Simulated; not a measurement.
# What PBE and CCSD(T) cost for Al3Sb3

Al3Sb3 has 6 atoms, and is taken here with a charge of +1 and with spin multiplicity 2. A run at the CCSD(T)/def2-SVP level (132 basis functions) finished in 2.9 min, on 4 threads of an Arm Neoverse N1, building on an earlier run. Every run below took under five minutes.

Neighbour distances: Sb–Sb 2.69 Å, Al–Sb 2.50 to 2.99 Å, Al–Al 2.63 to 2.72 Å. Single points, computed with an electronic-structure code. Settings: unrestricted; no search from other starts; core potential; started from an earlier run. Hardware for each run: 4 threads of an Arm Neoverse N1.
- BLYP-D4 (def2-TZVP, 261 functions): 17 s; energy −1447.84600 hartree
- PBE-D4 (def2-TZVP, 261 functions; also forces): 19 s; energy −1447.56955 hartree
- B97M-V (def2-TZVP, 261 functions): 67 s; energy −1447.75803 hartree
- r²SCAN-D4 (def2-TZVP, 261 functions): 94 s; energy −1448.16005 hartree
- PBE0-D4 (def2-TZVP, 261 functions): 2.7 min; energy −1447.64758 hartree
- CCSD(T) (def2-SVP, 132 functions; 27 frozen orbitals): 2.9 min; energy −1443.69247 hartree, correlation energy −0.54143 hartree

No ratio to PBE-D4/def2-TZVP is drawn for the higher levels, since the runs differ in settings. ⟨S²⟩ of the unrestricted determinant reaches 1.86, against 0.75 for a pure spin state. The T1 diagnostic reaches 0.049, so coupled cluster is less dependable here than usual.

The CCSD(T)/def2-SVP run was launched with `dft run in.yaml --threads 4 --pin off --events-out ev --progress --plain --max-ram 4787MiB`.

Times are wall-clock times, each measured once on a shared host, where other jobs can slow it. The program was a development build of December 2026, and later builds may differ in speed. The results hold for the settings shown, and need not be converged.
